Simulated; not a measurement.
# C2NSi: results and run times by method

C2NSi (SMILES N#CC#[Si]) has 4 atoms, and is taken here as neutral and with spin multiplicity 2. A run at the MP2/def2-TZVPP level (135 basis functions) needed 7.2 s, on 1 thread of an Intel Xeon 6975P-C (Granite Rapids).

Neighbour distances: Si–C 1.70 Å, C–N 1.18 Å, C–C 1.34 Å. Single points, run with an electronic-structure code. Settings: unrestricted. Each one ran with 1 thread of an Intel Xeon 6975P-C (Granite Rapids).
- PBE0 (def2-TZVPD, 154 functions; also forces): 12 s; energy −420.08995 hartree, dipole 3.99 D
- MP2 (def2-TZVPP, 135 functions; 8 frozen orbitals): 7.2 s; energy −419.55347 hartree, correlation energy −0.49120 hartree
- CCSD(T) (def2-SVP, 60 functions; 8 frozen orbitals): 2.8 s; energy −419.29393 hartree, correlation energy −0.48318 hartree

No ratio to PBE0/def2-TZVPD is drawn for MP2/def2-TZVPP or CCSD(T)/def2-SVP, since the runs differ in settings. ⟨S²⟩ of the unrestricted determinant reaches 1.50, against 0.75 for a pure spin state. The T1 diagnostic reaches 0.073, so coupled cluster is less dependable here than usual.

Another geometry was used too. Neighbour distances: Si–C 1.75 Å, C–N 1.18 Å, C–C 1.32 Å. Single point, run with an electronic-structure code. Settings: def2-SVP (60 functions); unrestricted; no search from other starts. r²SCAN-D4 took 4.5 s on 1 thread of an Intel Xeon 6975P-C (Granite Rapids). Result: energy −420.02005 hartree.

The MP2/def2-TZVPP run was launched with `dft run input.yaml --threads 1 --pin off --max-ram 2610MiB --events-out events.jsonl --progress --plain --runs-dir runs`.

Each time is the wall time of a single run on a host shared with other jobs, which makes it rough. The program was a development build of December 2026, and later builds may differ in speed. Unless noted, its times include a search for a lower state from other starts. The results hold for the settings shown, and need not be converged.
